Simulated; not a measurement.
# What HF and r²SCAN cost for C2H6BeFSi

C2H6BeFSi has 11 atoms, and is taken here as neutral and with spin multiplicity 2. A run at the r²SCAN-D4/def2-SVP level (99 basis functions) took 3.6 s, on 2 threads of an Arm Neoverse V1. Every run below took under ten seconds.

Neighbour distances include: Si–C 1.89 Å, Be–Si 2.38 Å, Be–F 1.40 Å, C–C 1.55 Å. Single points, run with an electronic-structure code. Settings: unrestricted. Each one ran with 2 threads of an Arm Neoverse V1.
- r²SCAN-D4 (def2-SVP, 99 functions; no search from other starts): 3.6 s; energy −483.53726 hartree
- HF (STO-3G, 35 functions): 0.34 s; energy −476.40467 hartree

No ratio is drawn from the two times, since the runs differ in settings.

The r²SCAN-D4/def2-SVP run was launched with `dft run input.yaml --threads 2 --pin off --max-ram 4350MiB --events-out events.jsonl --progress --plain --runs-dir runs`.

Each time is the wall time of a single run on a shared host, where other jobs can slow it. The program was a development build of December 2026, and later builds may differ in speed. Unless noted, its times include a search for a lower state from other starts. The results hold for the settings shown, and need not be converged.
